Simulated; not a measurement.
# Timings for Cd48HS48: PBE, HSE06 and more

The system is a supercell of composition Cd48HS48 with a charge of +1 per cell. A run at the HSE06 level (97 atoms, 1×1×1 k mesh) took 2.5 min, on one NVIDIA H100 GPU and 4 threads of an AMD EPYC 7R13 (Zen 3). Every run below took under five minutes.

Cell: 97 atoms, edges of 12.371, 14.284 and 13.421 Å, angles of 90°, 24.45 Å³ per atom. Single points with forces, populations and analysis of states, run with an electronic-structure code. Settings: no spin polarisation. Hardware for each run: one NVIDIA H100 GPU and 4 threads of an AMD EPYC 7R13 (Zen 3).

| Method | Basis | k mesh | Gap (eV) | Largest force (eV/Å) | Wall time | Notes |
| --- | --- | --- | --- | --- | --- | --- |
| PBE | PAW, 420 eV | 1×1×1 shifted | 2.06 | 0.182 | 9.0 s | symmetry off |
| PBEsol | PAW, 420 eV | 1×1×1 | 1.08 | 0.094 | 8.1 s |  |
| r²SCAN | PAW, 500 eV | 1×1×1 shifted | 2.47 | 0.418 | 15 s | symmetry off |
| HSE06 | PAW, 420 eV | 1×1×1 | 2.27 | 0.500 | 2.5 min |  |

No ratio to PBE is drawn for r²SCAN or HSE06, since the runs differ in settings. From PBEsol to HSE06 the gap goes from 1.08 to 2.27 eV.

The HSE06 run was launched with `dft run in.yaml --threads 4 --pin off --max-ram 42750MiB --runs-dir r --events-out ev --progress --plain --backend cuda --devices 0, --max-vram 37GiB`.

Each time is the wall time of a single run on a shared host, where other jobs can slow it. Other jobs may have used the GPU too. The program was a development build of December 2026, and later builds may differ in speed. Gaps lie between the cell's highest filled and lowest empty level on the k mesh. The results hold for the settings shown, and need not be converged.
